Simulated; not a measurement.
# C4H9AsCuN at 3 levels of theory: results, times and hardware

C4H9AsCuN has 16 atoms, and is taken here as neutral and with spin multiplicity 3, which need not be its ground state. A run at the PBE0-D4/def2-TZVP level (302 basis functions) needed 10 s, on one NVIDIA H100 GPU and 2 threads of an AMD EPYC 7R13 (Zen 3). Every run below took under a minute.

Neighbour distances include: Cu–As 2.28 Å, C–As 1.95 Å, Cu–C 1.85 Å, C–N 1.17 Å. Single points, computed with an electronic-structure code. Settings: def2-TZVP (302 functions); unrestricted; no search from other starts. Hardware for each run: one NVIDIA H100 GPU and 2 threads of an AMD EPYC 7R13 (Zen 3).

| Method | Energy (hartree) | Wall time | Notes |
| --- | --- | --- | --- |
| PBE-D4 | −4088.09965 | 8.0 s | started from an earlier run |
| r²SCAN-D4 | −4088.80654 | 9.6 s | started from an earlier run |
| PBE0-D4 | −4088.17608 | 10 s |  |

No ratio to PBE-D4 is drawn for r²SCAN-D4 or PBE0-D4, because of different settings or a start from an earlier run.

The PBE0-D4 run was launched with `dft run in.yaml --threads 2 --pin off --events-out ev --progress --plain --max-ram 22528MiB --backend cuda --devices 0, --max-vram 18GiB`.

Times are wall-clock times, each measured once on a host shared with other jobs, which makes it rough. Other jobs may have used the GPU too. The program was a development build of December 2026, and later builds may differ in speed. The results hold for the settings shown, and need not be converged.
